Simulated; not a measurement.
# What PBEsol and r²SCAN cost for K2MgCl4

The system is a crystal of composition K2MgCl4. A relaxation of cell and atoms at the r²SCAN+rVV10 level (7 atoms, 4×4×4 k mesh) needed 2.0 min, on 4 threads of an Arm Neoverse V1. Every run below took under five minutes.

Starting cell: 7 atoms, space group I-42m, edges of 7.391 Å, angles of 119.6°, 119.6° and 90.7°, 41.04 Å³ per atom. Relaxation of cell and atoms, computed with an electronic-structure code. Further output: fields on a grid. Settings: plane waves to 500 eV with PAW; a 4×4×4 k mesh; no spin polarisation. r²SCAN+rVV10 took 2.0 min on 4 threads of an Arm Neoverse V1. Result: relaxed volume 38.09 Å³/atom, gap 5.64 eV.

Starting cell: 7 atoms, space group I-42m, edges of 7.115 Å, angles of 132.9°, 132.9° and 68.8°, 27.10 Å³ per atom. Relaxation of cell and atoms, run with an electronic-structure code. Settings: plane waves to 420 eV with PAW; a 6×6×6 k mesh; no spin polarisation. PBEsol took 76 s on 4 threads of an Arm Neoverse V1. Result: relaxed volume 41.04 Å³/atom, gap 5.07 eV.

The r²SCAN+rVV10 run was launched with `dft run input.yaml --threads 4 --pin off --max-ram 4608MiB --backend cpu --events-out ev --progress --plain --runs-dir out`.

Each time is the wall time of a single run on a shared host, where other jobs can slow it. The times of the program are those of a development build of December 2026. Gaps are read on the k mesh, which can miss the band edges. The results hold for the settings shown, and need not be converged.
